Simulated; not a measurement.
# TlGaO2: results and run times by method

The system is a crystal of composition TlGaO2. A run at the HSE06 level (4 atoms, 6×6×6 k mesh) needed 3.1 min, on 2 threads of an Arm Neoverse V1. Every run below took under five minutes.

Cell: 4 atoms, space group R-3m, edges of 6.658 Å, angles of 26.7°, 13.11 Å³ per atom. Single points with forces and stress, run with an electronic-structure code. Settings: no spin polarisation.

| Method | Basis | k mesh | Gap (eV) | Pressure (GPa) | Largest force (eV/Å) | Wall time | Hardware | Notes |
| --- | --- | --- | --- | --- | --- | --- | --- | --- |
| PBE | PAW, 420 eV | 6×6×6 | 0.05 | 5.7 | 0.258 | 1.4 s | 4 threads, Arm Neoverse N1 |  |
| r²SCAN | PAW, 500 eV | 10×10×10 | 0.16 | 0.0 | 0.002 | 16 s | 2 threads, Arm Neoverse V1 | also bands on a path and fields on a grid |
| HSE06 | PAW, 420 eV | 6×6×6 | 0.59 | −0.2 | 0.002 | 3.1 min | 2 threads, Arm Neoverse V1 | also bands on a path |
| PBE0 | PAW, 420 eV | 6×6×6 | 1.17 | −0.2 | 0.011 | 2.8 min | 2 threads, Arm Neoverse V1 | also bands on a path |

No ratio to PBE is drawn for r²SCAN, HSE06 or PBE0, since the runs differ in hardware and settings. The gap is 0.54 eV wider with HSE06 than with PBE.

The starting cell is the same as above. Relaxation of cell and atoms, computed with an electronic-structure code. Settings: plane waves to 420 eV with PAW; a 6×6×6 k mesh; no spin polarisation. HSE06 took 3.8 min on 2 threads of an Arm Neoverse V1. Result: relaxed volume 13.09 Å³/atom, gap 0.59 eV.

Starting cell: 4 atoms, space group R-3m, edges of 6.733 Å, angles of 26.8°, 13.70 Å³ per atom. Relaxations of cell and atoms, computed with an electronic-structure code. Settings: an 8×8×8 k mesh; no spin polarisation. Each one ran with 2 threads of an Arm Neoverse V1.

| Method | Basis | Relaxed volume (Å³/atom) | Gap (eV) | Wall time |
| --- | --- | --- | --- | --- |
| LDA | PAW, 420 eV | 12.57 | none | 17 s |
| r²SCAN | PAW, 500 eV | 13.11 | 0.15 | 29 s |

No cost ratio is given, since the runs differ in settings.

The HSE06 (single point) run was launched with `dft run input.yaml --threads 2 --pin off --max-ram 2211MiB --backend cpu --events-out ev --progress --plain --runs-dir out`.

Times are wall-clock times, each measured once on a host shared with other jobs, which makes it rough. The program was a development build of December 2026, and later builds may differ in speed. Gaps are read on the k mesh, which can miss the band edges. The results hold for the settings shown, and need not be converged.
